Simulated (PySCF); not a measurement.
# The cost of calculations on CH3F3GeO

CH3F3GeO has 9 atoms, and is taken here as neutral and with spin multiplicity 1. A run at the CCSD(T)/def2-SVP level (117 basis functions) needed 81 s in PySCF, on 2 threads of an Intel Xeon 6975P-C (Granite Rapids). Every run below took under five minutes.

Neighbour distances: Ge–F 1.70 to 1.71 Å, Ge–O 1.72 Å, C–O 1.43 Å, C–H 1.09 Å. Single points, run with PySCF 2.14.0. Settings: density fitting. Each run used 2 threads of an Intel Xeon 6975P-C (Granite Rapids).

| Method | Basis | Energy (hartree) | Correlation energy (hartree) | HOMO–LUMO gap (eV) | Dipole (D) | Wall time | Notes |
| --- | --- | --- | --- | --- | --- | --- | --- |
| PBE-D4 | def2-TZVPP (245 functions) | −2491.26117 | – | 5.51 | 2.51 | 16 s |  |
| SVWN5 | def2-TZVPP (245 functions) | −2486.05192 | – | 5.27 | 2.63 | 11 s |  |
| r²SCAN-D4 | def2-TZVPP (245 functions) | −2491.80175 | – | 6.28 | 2.57 | 24 s |  |
| B3LYP-D4 | def2-TZVPP (245 functions) | −2492.04248 | – | 7.70 | 2.63 | 12 s |  |
| PBE0-D4 | def2-TZVPP (245 functions) | −2491.31629 | – | 8.35 | 2.61 | 11 s |  |
| ωB97M-V | def2-TZVPP (245 functions) | −2491.76359 | – | 12.89 | 2.59 | 56 s |  |
| B2PLYP | def2-TZVPP (245 functions) | −2491.38669 | – | – | – | 12 s | 14 frozen orbitals |
| MP2 | def2-TZVPP (245 functions) | −2489.89158 | −1.40001 | – | – | 3.9 s | 14 frozen orbitals |
| CCSD(T) | def2-SVP (117 functions) | −2488.83284 | −1.14161 | – | – | 81 s | 14 frozen orbitals |

On like hardware and at like settings, ωB97M-V/def2-TZVPP took about 3.4 times as long as PBE-D4/def2-TZVPP, B2PLYP/def2-TZVPP about 0.74 times and MP2/def2-TZVPP about 0.24 times. A ratio under one can come from fewer iterations or a quieter host. No ratio to PBE-D4/def2-TZVPP is drawn for CCSD(T)/def2-SVP, since the runs differ in settings.

The CCSD(T)/def2-SVP run was launched with `python input.py`.

Times are wall-clock times, each measured once on a host shared with other jobs, which makes it rough. Results belong to these settings; their convergence is not shown here.
